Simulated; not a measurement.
# How long does r²SCAN take for MgCd?

The system is a crystal of composition MgCd. A run at the r²SCAN level (2 atoms, 6×6×6 k mesh) finished in 3.3 s, on 1 thread of an Arm Neoverse V2. Every run below took under a minute.

Starting cell: 2 atoms, space group F-43m, edges of 3.980 Å, angles of 60°, 22.29 Å³ per atom. Relaxation of cell and atoms, computed with an electronic-structure code. Settings: plane waves to 420 eV with PAW; a 6×6×6 k mesh; no spin polarisation. PBE took 12 s on 1 thread of an Intel Xeon 6975P-C (Granite Rapids). Result: relaxed volume 36.74 Å³/atom, no gap.

Another cell: 2 atoms, space group F-43m, edges of 3.987 Å, angles of 60°, 22.40 Å³ per atom. Single point with forces and stress, run with an electronic-structure code. Settings: plane waves to 500 eV with PAW; a 6×6×6 k mesh; no spin polarisation. r²SCAN took 3.3 s on 1 thread of an Arm Neoverse V2. Result: no gap, pressure 20.2 GPa.

The r²SCAN run was launched with `dft run input.yaml --threads 1 --pin off --max-ram 2560MiB --backend cpu --events-out ev --progress --plain --runs-dir out`.

Each time is the wall time of a single run on a host shared with other jobs, which makes it rough. The times of the program are those of a development build of December 2026. Results belong to these settings; their convergence is not shown here.
